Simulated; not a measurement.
# The cost of calculations on BSiH3ClF

BSiH3ClF has 7 atoms, and is taken here as neutral and with spin multiplicity 1. A run at the CCSD(T)/def2-TZVPP level (188 basis functions) needed 54 s, on 2 threads of an Arm Neoverse V2.

Neighbour distances include: Si–F 1.99 Å, B–Cl 1.86 Å, B–Si 1.93 Å, Si–H 1.72 Å. Single points, computed with an electronic-structure code. Settings: def2-TZVPP (188 functions). Hardware for each run: 2 threads of an Arm Neoverse V2.
- PBE-D4: 2.2 s; energy −875.77266 hartree
- r²SCAN-D4: 4.8 s; energy −876.12083 hartree
- B3LYP-D4: 2.8 s; energy −876.28743 hartree
- PBE0-D4: 3.1 s; energy −875.83695 hartree, HOMO–LUMO gap 4.92 eV
- ωB97M-V: 8.5 s; energy −876.15380 hartree
- CCSD(T) (12 frozen orbitals): 54 s; energy −875.08002 hartree, correlation energy −0.75747 hartree

At the same numerical settings on the same kind of machine, r²SCAN-D4 took about 2.2 times as long as PBE-D4, ωB97M-V about 3.9 times and CCSD(T) about 24 times.

The CCSD(T) run was launched with `dft run in.yaml --threads 2 --pin off --events-out ev --progress --plain --max-ram 4352MiB`.

Times are wall-clock times, each measured once on a host shared with other jobs, which makes it rough. The program was a development build of December 2026, and later builds may differ in speed. Unless noted, its times include a search for a lower state from other starts. Results belong to these settings; their convergence is not shown here.
